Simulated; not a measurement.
# The cost of calculations on C5H4N2O

C5H4N2O (SMILES N#Cc1cc(O)c[nH]1) has 12 atoms, and is taken here as neutral and with spin multiplicity 1. A run at the CCSD(T)/def2-SVP level (132 basis functions) took 45 s, on 2 threads of an Arm Neoverse V2. Every run below took under a minute.

Neighbour distances include: C–O 1.36 Å, C–N 1.16 to 1.38 Å, C–C 1.39 to 1.42 Å, O–H 0.97 Å. Single points, run with an electronic-structure code. Hardware for each run: 2 threads of an Arm Neoverse V2.

| Method | Basis | Energy (hartree) | Correlation energy (hartree) | Wall time | Notes |
| --- | --- | --- | --- | --- | --- |
| MP2 | def2-TZVPP (304 functions) | −376.94320 | −1.40523 | 15 s | 8 frozen orbitals |
| CCSD(T) | def2-SVP (132 functions) | −376.32773 | −1.21992 | 45 s | 8 frozen orbitals |

No ratio is drawn from the two times, since the runs differ in settings.

Another geometry was used too. Neighbour distances include: C–O 1.36 Å, C–N 1.15 to 1.37 Å, C–C 1.38 to 1.40 Å, O–H 0.96 Å. Single point, run with an electronic-structure code. Settings: def2-SVP (132 functions); no search from other starts. r²SCAN-D4 took 3.3 s on 2 threads of an Arm Neoverse V2. Result: energy −377.14680 hartree, HOMO–LUMO gap 4.11 eV.

The CCSD(T)/def2-SVP run was launched with `dft run input.yaml --threads 2 --pin off --max-ram 5220MiB --events-out events.jsonl --progress --plain --runs-dir runs`.

Times are wall-clock times, each measured once on a host shared with other jobs, which makes it rough. The program was a development build of December 2026, and later builds may differ in speed. Unless noted, its times include a search for a lower state from other starts. Results belong to these settings; their convergence is not shown here.
